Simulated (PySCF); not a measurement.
# What mPW1PW91 and PBE0 cost for C5H15NOSi

C5H15NOSi (SMILES CC(C)[SiH](O)N(C)C) has 23 atoms, and is taken here as neutral and with spin multiplicity 1. An NMR calculation at the PBE0/pcSseg-1 level (218 basis functions) took 87 s in PySCF, on 1 thread of an Arm Neoverse N1. Every run below took under five minutes.

Neighbour distances include: Si–O 1.67 Å, Si–N 1.74 Å, Si–C 1.89 Å, C–N 1.44 Å. NMR calculations, computed with PySCF 2.14.0 (with in-house routines). Settings: pcSseg-1 (218 functions); density fitting. Hardware for each run: 1 thread of an Arm Neoverse N1.
- PBE0 (also field gradients): 87 s; mean C shielding 160.0 ppm, mean H shielding 29.51 ppm, HOMO–LUMO gap 7.21 eV
- mPW1PW91: 78 s; mean C shielding 159.2 ppm, mean H shielding 29.57 ppm, HOMO–LUMO gap 7.26 eV

No ratio is drawn from the two times, since the runs differ in settings.

Times are wall-clock times, each measured once on a host shared with other jobs, which makes it rough. Results belong to these settings; their convergence is not shown here.
